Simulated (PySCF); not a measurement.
# What CAM-B3LYP and PBE0 cost for C6H12BNO2

C6H12BNO2 has 22 atoms, and is taken here as neutral and with spin multiplicity 1. An NMR calculation at the PBE0/pcSseg-1 level (230 basis functions) finished in 48 s in PySCF, on 1 thread of an Arm Neoverse V2. Every run below took under five minutes.

Neighbour distances include: C–N 1.45 Å, B–O 1.36 Å, C–C 1.50 to 1.89 Å, B–C 1.58 Å. NMR calculations, run with PySCF 2.14.0 (with in-house routines). Settings: pcSseg-1 (230 functions); density fitting. Each one ran with 1 thread of an Arm Neoverse V2.

| Method | Mean C shielding (ppm) | Mean H shielding (ppm) | HOMO–LUMO gap (eV) | Wall time | Notes |
| --- | --- | --- | --- | --- | --- |
| CAM-B3LYP | 138.0 | 29.59 | 10.18 | 62 s |  |
| PBE0 | 140.1 | 29.20 | 7.93 | 48 s | continuum solvent, water |

No ratio is drawn from the two times, since the runs differ in settings.

Times are wall-clock times, each measured once on a shared host, where other jobs can slow it. Results belong to these settings; their convergence is not shown here.
